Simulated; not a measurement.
# The cost of calculations on Sc2IrNi

The system is a crystal of composition Sc2IrNi. A relaxation of cell and atoms at the r²SCAN level (4 atoms, 12×12×12 k mesh) finished in 1.7 min, on 1 thread of an Arm Neoverse V1. Every run below took under five minutes.

Starting cell: 4 atoms, space group Fm-3m, edges of 4.512 Å, angles of 60°, 16.24 Å³ per atom. Relaxations of cell and atoms, run with an electronic-structure code. Settings: a 12×12×12 k mesh; no spin polarisation. Each run used 1 thread of an Arm Neoverse V1.

| Method | Basis | Relaxed volume (Å³/atom) | Gap (eV) | Wall time |
| --- | --- | --- | --- | --- |
| PBE | PAW, 420 eV | 16.45 | none | 38 s |
| r²SCAN | PAW, 500 eV | 16.17 | none | 1.7 min |

No ratio is drawn from the two times, since the runs differ in settings.

The r²SCAN run was launched with `dft run input.yaml --threads 1 --pin off --max-ram 2560MiB --backend cpu --events-out ev --progress --plain --runs-dir out`.

Each time is the wall time of a single run on a host shared with other jobs, which makes it rough. The program was a development build of December 2026, and later builds may differ in speed. The results hold for the settings shown, and need not be converged.
